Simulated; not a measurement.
# Na16I3Br13 at 2 levels of theory: results, times and hardware

The system is a periodic cell of composition Na16I3Br13. A run at the HSE06 level (64 atoms, 1×1×1 k mesh) needed 18 s, on one NVIDIA GB200 GPU and 8 threads of an Arm Neoverse V2. Every run below took under a minute.

Cell: 64 atoms, space group P1, edges of 12.051 Å, angles of 90°, 27.35 Å³ per atom. Single points with forces, populations and analysis of states, run with an electronic-structure code. Settings: a 1×1×1 k mesh; no spin polarisation. Each one ran with one NVIDIA GB200 GPU and 8 threads of an Arm Neoverse V2.

| Method | Basis | Gap (eV) | Largest force (eV/Å) | Wall time |
| --- | --- | --- | --- | --- |
| r²SCAN | PAW, 500 eV | 4.44 | 0.019 | 4.0 s |
| HSE06 | PAW, 420 eV | 4.80 | 0.016 | 18 s |

No ratio is drawn from the two times, since the runs differ in settings.

The HSE06 run was launched with `dft run in.yaml --threads 8 --pin off --max-ram 118750MiB --runs-dir r --events-out ev --progress --plain --backend cuda --devices 0, --max-vram 170GiB`.

Times are wall-clock times, each measured once on a host shared with other jobs, which makes it rough. Other jobs may have used the GPU too. The times of the program are those of a development build of December 2026. Gaps are read on the k mesh, which can miss the band edges. The results hold for the settings shown, and need not be converged.
